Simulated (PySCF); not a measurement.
What CAM-B3LYP and PBE0 cost for C9H6N2

C9H6N2 (SMILES N#Cc1ccn2ccccc12) has 17 atoms, and is taken here as neutral and with spin multiplicity 1. An NMR calculation at the PBE0/pcSseg-1 level (217 basis functions) needed 39 s in PySCF, on 1 thread of an Arm Neoverse V1. Every run below took under five minutes.

Neighbour distances: C–N 1.16 to 1.39 Å, C–C 1.36 to 1.42 Å, C–H 1.09 Å. TDDFT calculation with polarisability, computed with PySCF 2.14.0 (with in-house routines). Settings: def2-SVPD (268 functions); density fitting; continuum solvent, acetone. CAM-B3LYP (6 singlets) took 81 s on 1 thread of an Arm Neoverse V1. Result: lowest singlet excitation 4.13 eV, HOMO–LUMO gap 6.87 eV.

The geometry is the same as above. NMR calculation, run with PySCF 2.14.0 (with in-house routines). Settings: pcSseg-1 (217 functions); density fitting; continuum solvent, dimethylsulfoxide. PBE0 took 39 s on 1 thread of an Arm Neoverse V1. Result: mean C shielding 61.9 ppm, mean H shielding 23.52 ppm, HOMO–LUMO gap 4.79 eV.

Times are wall-clock times, each measured once on a shared host, where other jobs can slow it. The results hold for the settings shown, and need not be converged.
